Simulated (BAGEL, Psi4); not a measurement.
# How long does CCSD take for BSiNH5?

BSiNH5 has 8 atoms, and is taken here with a charge of +1 and with spin multiplicity 1. A run at the CCSD/6-311+G** level (104 basis functions) finished in 27 s in Psi4, on 1 thread of an AMD EPYC 9R45 (Zen 5). Every run below took under a minute.

Neighbour distances: Si–N 1.71 Å, B–N 1.34 Å, Si–H 1.48 to 1.49 Å, B–H 1.21 Å. Single points, computed with BAGEL 1.2.2. Settings: 6-311+G** (104 functions); density fitting with qzvpp-jkfit. Each run used 1 thread of an Arm Neoverse V1.
- HF: 1.1 s; energy −370.62655 hartree, HOMO–LUMO gap 10.02 eV
- B3LYP: 9.6 s; energy −371.77563 hartree, HOMO–LUMO gap 2.50 eV
- PBE0: 9.6 s; energy −371.50646 hartree, HOMO–LUMO gap 2.88 eV

No ratio to HF is drawn for B3LYP or PBE0, because of a very short run.

The geometry is the same as above. Single point, run with Psi4 1.11. Settings: 6-311+G** (104 functions). CCSD (7 frozen orbitals) took 27 s on 1 thread of an AMD EPYC 9R45 (Zen 5). Result: energy −371.02341 hartree, correlation energy −0.39684 hartree.

The T1 diagnostic reaches 0.047, so coupled cluster is less dependable here than usual.

The CCSD run was launched with `python calc.py`.

Each time is the wall time of a single run on a shared host, where other jobs can slow it. Results belong to these settings; their convergence is not shown here.
